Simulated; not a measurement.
# Timings for MoN2H4O2: PBE, PBE0 and more

MoN2H4O2 has 9 atoms, and is taken here as neutral and with spin multiplicity 3, which need not be its ground state. A run at the PBE0-D4/def2-TZVP level (188 basis functions) finished in 13 s, on 4 threads of an Arm Neoverse V1. Every run below took under a minute.

Neighbour distances: Mo–O 1.90 Å, Mo–N 1.73 Å, O–H 0.97 Å, N–H 1.02 Å. Single points, computed with an electronic-structure code. Settings: def2-TZVP (188 functions); unrestricted; no search from other starts; core potential. Each run used 4 threads of an Arm Neoverse V1.

| Method | Energy (hartree) | Wall time | Notes |
| --- | --- | --- | --- |
| PBE-D4 | −330.41919 | 8.0 s | started from an earlier run |
| r²SCAN-D4 | −330.56494 | 20 s | started from an earlier run |
| PBE0-D4 | −330.34664 | 13 s |  |

No ratio to PBE-D4 is drawn for r²SCAN-D4 or PBE0-D4, because of different settings or a start from an earlier run.

The PBE0-D4 run was launched with `dft run in.yaml --threads 4 --pin off --events-out ev --progress --plain --max-ram 3916MiB`.

Times are wall-clock times, each measured once on a shared host, where other jobs can slow it. The times of the program are those of a development build of December 2026. Results belong to these settings; their convergence is not shown here.
